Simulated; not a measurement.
# The cost of calculations on CH2FTe

CH2FTe (SMILES C=[Te+]F) has 5 atoms, and is taken here with a charge of +1 and with spin multiplicity 3, which need not be its ground state. A run at the PBE0/def2-TZVPD level (154 basis functions) finished in 4.2 s, on 2 threads of an Arm Neoverse V2. Every run below took under ten seconds.

Neighbour distances: Te–F 1.87 Å, C–Te 1.94 Å, C–H 1.09 Å. Single point, computed with an electronic-structure code. Settings: def2-TZVPD (154 functions); unrestricted; core potential. PBE0 took 4.2 s on 2 threads of an Arm Neoverse V2. Result: energy −406.68734 hartree.

Another geometry was used too. Neighbour distances: Te–F 1.91 Å, C–Te 1.96 Å, C–H 1.09 to 1.10 Å. Single point, run with an electronic-structure code. Settings: def2-SVP (64 functions); unrestricted; no search from other starts; core potential. r²SCAN-D4 took 1.5 s on 2 threads of an Arm Neoverse V2. Result: energy −406.66860 hartree.

The PBE0/def2-TZVPD run was launched with `dft run input.yaml --threads 2 --pin off --max-ram 4350MiB --events-out events.jsonl --progress --plain --runs-dir runs`.

Each time is the wall time of a single run on a shared host, where other jobs can slow it. The program was a development build of December 2026, and later builds may differ in speed. Unless noted, its times include a search for a lower state from other starts. Results belong to these settings; their convergence is not shown here.
